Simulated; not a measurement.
# The cost of calculations on Ag4

Ag4 has 4 atoms, and is taken here with a charge of +1 and with spin multiplicity 2. A run at the MP2/def2-TZVP level (160 basis functions) finished in 4.2 s, on 4 threads of an Arm Neoverse V2, building on an earlier run.

Neighbour distances: Ag–Ag 2.64 to 2.98 Å. Single points, computed with an electronic-structure code. Settings: def2-TZVP (160 functions); unrestricted; no search from other starts; core potential; started from an earlier run. Hardware for each run: 4 threads of an Arm Neoverse V2.

| Method | Energy (hartree) | Correlation energy (hartree) | Wall time | Notes |
| --- | --- | --- | --- | --- |
| BLYP-D4 | −587.68450 | – | 3.6 s |  |
| revPBE-D4 | −588.04567 | – | 3.7 s |  |
| r²SCAN-D4 | −587.99574 | – | 8.0 s |  |
| PBE0-D4 | −587.77930 | – | 6.0 s |  |
| MP2 | −586.22159 | −1.89857 | 4.2 s | no frozen orbitals |

No ratio to BLYP-D4 is drawn for r²SCAN-D4, PBE0-D4 or MP2, because of a start from an earlier run.

The MP2 run was launched with `dft run in.yaml --threads 4 --pin off --events-out ev --progress --plain --max-ram 3916MiB`.

Each time is the wall time of a single run on a host shared with other jobs, which makes it rough. The times of the program are those of a development build of December 2026. Results belong to these settings; their convergence is not shown here.
